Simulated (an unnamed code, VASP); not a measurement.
# How long does HSE06 take for CuO?

The system is a periodic cell of composition CuO. A run at the HSE06 level (32 atoms, 2×4×1 k mesh) needed 8.3 min in the unnamed code, on 8 threads of an Intel Xeon Platinum 8375C (Ice Lake).

Cell: 32 atoms, space group C2/c, edges of 9.368, 3.423 and 10.258 Å, angles of 90°, 99.5° and 90°, 10.14 Å³ per atom. Single points with forces, stress and populations, run with the unnamed code. Settings: spin-polarised.
- PBE+U (plane waves to 420 eV with PAW; 2×6×2 mesh; U = 8 eV on Cu): 57 s on 4 threads of an Intel Xeon 6975P-C (Granite Rapids); gap 1.02 eV, pressure 8.8 GPa, largest force 0.067 eV/Å
- r²SCAN (plane waves to 500 eV with PAW; 2×6×2 mesh): 95 s on 4 threads of an Intel Xeon Platinum 8488C (Sapphire Rapids); gap 0.39 eV, pressure −0.8 GPa, largest force 0.180 eV/Å
- HSE06 (plane waves to 420 eV with PAW; 2×4×1 mesh; also fields on a grid): 8.3 min on 8 threads of an Intel Xeon Platinum 8375C (Ice Lake); gap 2.50 eV, pressure 0.7 GPa, largest force 0.096 eV/Å

No ratio to PBE+U is drawn for r²SCAN or HSE06, since the runs differ in hardware and settings.

Another cell: 32 atoms, space group C2/c, edges of 6.347, 6.846 and 7.497 Å, angles of 90°, 84.7° and 90°, 10.14 Å³ per atom. Single points with forces, stress and populations, computed with VASP 6.6.1. Settings: a 3×3×3 k mesh; spin-polarised.
- PBE+U (plane waves to 600 eV with PAW (Cu, O); U = 8 eV on Cu): gap 2.25 eV, pressure 1.0 GPa, largest force 0.060 eV/Å
- r²SCAN (plane waves to 520 eV with PAW (Cu, O); also fields on a grid): gap 0.87 eV, pressure −0.1 GPa, largest force 0.163 eV/Å

The HSE06 run was launched with `dft run input.yaml --threads 8 --pin off --max-ram 24576MiB --backend cpu --events-out ev --progress --plain --runs-dir out`.

Each time is the wall time of a single run on a host shared with other jobs, which makes it rough. The unnamed code was a development build of December 2026, and later builds may differ in speed. With spin, its times can include a search for a lower state. Gaps are read on the k mesh, which can miss the band edges. Some runs may not have reached the lowest state. The results hold for the settings shown, and need not be converged.
